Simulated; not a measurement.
# HfZrSe4: results and run times by method

The system is a crystal of composition HfZrSe4. A run at the HSE06 level (6 atoms, 6×6×2 k mesh) finished in 12 min, on 4 threads of an Intel Xeon 6975P-C (Granite Rapids).

Cell: 6 atoms, space group P-3m1, edges of 3.786, 3.786 and 13.929 Å, angles of 90°, 90° and 120°, 28.81 Å³ per atom. Single points with forces and stress, computed with an electronic-structure code. Settings: plane waves to 420 eV with PAW; a 6×6×2 k mesh; no spin polarisation. Each run used 4 threads of an Intel Xeon 6975P-C (Granite Rapids).
- PBE: 1.3 s; gap 0.42 eV, pressure 0.1 GPa, largest force 0.014 eV/Å
- HSE06 (also bands on a path, DOS and populations): 12 min; gap 1.09 eV, pressure −0.9 GPa, largest force 0.249 eV/Å

No ratio is drawn from the two times, since the runs differ in settings. From PBE to HSE06 the gap goes from 0.42 to 1.09 eV.

The HSE06 run was launched with `dft run input.yaml --threads 4 --pin off --max-ram 8192MiB --backend cpu --events-out ev --progress --plain --runs-dir out`.

Each time is the wall time of a single run on a shared host, where other jobs can slow it. The program was a development build of December 2026, and later builds may differ in speed. Gaps are read on the k mesh, which can miss the band edges. Results belong to these settings; their convergence is not shown here.
